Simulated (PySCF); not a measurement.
# The cost of calculations on C4H4BN

C4H4BN (SMILES b1ccccn1) has 10 atoms, and is taken here as neutral and with spin multiplicity 1. A run at the PBE0/aug-cc-pVDZ level (174 basis functions) finished in 4.3 min in PySCF, on 1 thread of an Intel Xeon at 2.5 GHz (Skylake/Cascade Lake). Every run below took under five minutes.

Neighbour distances include: C–N 1.35 Å, B–N 1.31 Å, C–C 1.39 to 1.41 Å, B–C 1.44 Å. Single points with forces, computed with PySCF 2.14.0. Each one ran with 1 thread of an Intel Xeon at 2.5 GHz (Skylake/Cascade Lake).
- PBE (aug-cc-pVDZ, 174 functions): 4.0 min; energy −234.12177 hartree, HOMO–LUMO gap 3.67 eV, dipole 1.79 D
- HF (def2-SVP, 104 functions): 27 s; energy −232.72200 hartree, HOMO–LUMO gap 11.16 eV, dipole 1.87 D
- B3LYP (6-31G*, 98 functions; Cartesian functions): 83 s; energy −234.40031 hartree, HOMO–LUMO gap 5.26 eV, dipole 1.77 D
- PBE0 (aug-cc-pVDZ, 174 functions): 4.3 min; energy −234.14095 hartree, HOMO–LUMO gap 5.55 eV, dipole 1.85 D

With matching settings and hardware, PBE0/aug-cc-pVDZ took about 1.1 times as long as PBE/aug-cc-pVDZ. No ratio to PBE/aug-cc-pVDZ is drawn for B3LYP/6-31G*, since the runs differ in settings.

The PBE0/aug-cc-pVDZ run was launched with `OMP_NUM_THREADS=1 python calc.py`.

Each time is the wall time of a single run on a host shared with other jobs, which makes it rough. The results hold for the settings shown, and need not be converged.
